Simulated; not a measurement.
# What PBE and r²SCAN cost for W2Cl3

The system is a crystal of composition W2Cl3. A run at the r²SCAN level (10 atoms, 6×6×4 k mesh) needed 55 s, on 1 thread of an Intel Xeon at 2.7 GHz. Every run below took under ten minutes.

Cell: 10 atoms, space group P-6m2, edges of 6.941, 6.941 and 7.363 Å, angles of 90°, 90° and 120°, 30.72 Å³ per atom. Single points with forces and stress, computed with an electronic-structure code. Settings: a 6×6×4 k mesh; no spin polarisation. Each one ran with 1 thread of an Intel Xeon at 2.7 GHz.

| Method | Basis | Gap (eV) | Pressure (GPa) | Largest force (eV/Å) | Wall time | Notes |
| --- | --- | --- | --- | --- | --- | --- |
| PBE | PAW, 420 eV | none | 0.0 | 0.006 | 5.4 min | also bands on a path, DOS, Bader charges, populations and fields on a grid |
| r²SCAN | PAW, 500 eV | none | −1.3 | 0.130 | 55 s |  |

No cost ratio is given, since the runs differ in settings.

The r²SCAN run was launched with `dft run input.yaml --threads 1 --pin off --max-ram 2560MiB --backend cpu --events-out ev --progress --plain --runs-dir out`.

Each time is the wall time of a single run on a shared host, where other jobs can slow it. The program was a development build of December 2026, and later builds may differ in speed. Results belong to these settings; their convergence is not shown here.
